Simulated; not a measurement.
# FeAs: results and run times by method

The system is a crystal of composition FeAs. A run at the HSE06 level (8 atoms, 3×5×3 k mesh) finished in 4.6 min, on 2 threads of an Intel Xeon 6975P-C (Granite Rapids).

Cell: 8 atoms, space group Pnma, edges of 5.439, 3.373 and 6.028 Å, angles of 90°, 13.82 Å³ per atom. Single points with forces and stress, computed with an electronic-structure code.
- PBE (plane waves to 420 eV with PAW (an earlier set); 5×7×4 mesh; no spin polarisation; also fields on a grid): 20 s on 2 threads of an Arm Neoverse V1; no gap, pressure −6.1 GPa, largest force 0.791 eV/Å
- r²SCAN (plane waves to 500 eV with PAW (an earlier set); 5×7×4 mesh; no spin polarisation; also fields on a grid): 41 s on 2 threads of an Arm Neoverse V1; no gap, pressure −10.1 GPa, largest force 0.918 eV/Å
- HSE06 (plane waves to 420 eV with PAW; 3×5×3 mesh; spin-polarised; also populations and field gradients): 4.6 min on 2 threads of an Intel Xeon 6975P-C (Granite Rapids); no gap, pressure 15.8 GPa, largest force 0.970 eV/Å, net moment 10.38 μB

No ratio to PBE is drawn for r²SCAN or HSE06, since the runs differ in hardware or settings. The forces show that the atoms are well away from equilibrium.

Starting cell: 8 atoms, space group Pnma, edges of 5.605, 3.382 and 6.025 Å, angles of 90°, 14.28 Å³ per atom. Relaxation of cell and atoms, run with an electronic-structure code. Further output: populations. Settings: plane waves to 500 eV with PAW; a 6×10×6 k mesh; spin-polarised; started from an earlier run. r²SCAN took 10 min on 4 threads of an Intel Xeon Platinum 8259CL (Cascade Lake). Result: relaxed volume 14.01 Å³/atom, no gap.

The HSE06 run was launched with `dft run input.yaml --threads 2 --pin off --max-ram 5120MiB --backend cpu --events-out ev --progress --plain --runs-dir out`.

Times are wall-clock times, each measured once on a host shared with other jobs, which makes it rough. The program was a development build of December 2026, and later builds may differ in speed. With spin, its times can include a search for a lower state. Results belong to these settings; their convergence is not shown here.
